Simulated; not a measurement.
# The cost of calculations on Si4Cl2

Si4Cl2 has 6 atoms, and is taken here as neutral and with spin multiplicity 1. A run at the CCSD(T)/def2-TZVPP level (252 basis functions) needed 3.4 min, on 4 threads of an Arm Neoverse N1, building on an earlier run. Every run below took under five minutes.

Neighbour distances: Si–Cl 2.16 Å, Si–Si 2.19 to 2.39 Å. Single points, run with an electronic-structure code. Settings: no search from other starts; started from an earlier run. Hardware for each run: 4 threads of an Arm Neoverse N1.
- PBE-D4 (def2-TZVP, 222 functions; also forces): 4.8 s; energy −2077.47458 hartree, HOMO–LUMO gap 1.56 eV, dipole 1.40 D
- r²SCAN-D4 (def2-TZVP, 222 functions): 10 s; energy −2078.23488 hartree, HOMO–LUMO gap 1.76 eV
- B3LYP-D4 (def2-TZVP, 222 functions): 8.0 s; energy −2078.52225 hartree, HOMO–LUMO gap 2.77 eV
- CAM-B3LYP-D4 (def2-TZVP, 222 functions): 9.0 s; energy −2078.43467 hartree, HOMO–LUMO gap 5.16 eV
- PBE0-D4 (def2-TZVP, 222 functions): 10 s; energy −2077.62629 hartree, HOMO–LUMO gap 3.06 eV
- CCSD(T) (def2-TZVPP, 252 functions; 30 frozen orbitals): 3.4 min; energy −2075.62629 hartree, correlation energy −0.90604 hartree

No ratio to PBE-D4/def2-TZVP is drawn for the higher levels, since the runs differ in settings.

The CCSD(T)/def2-TZVPP run was launched with `dft run in.yaml --threads 4 --pin off --events-out ev --progress --plain --max-ram 4787MiB`.

Times are wall-clock times, each measured once on a shared host, where other jobs can slow it. The program was a development build of December 2026, and later builds may differ in speed. The results hold for the settings shown, and need not be converged.
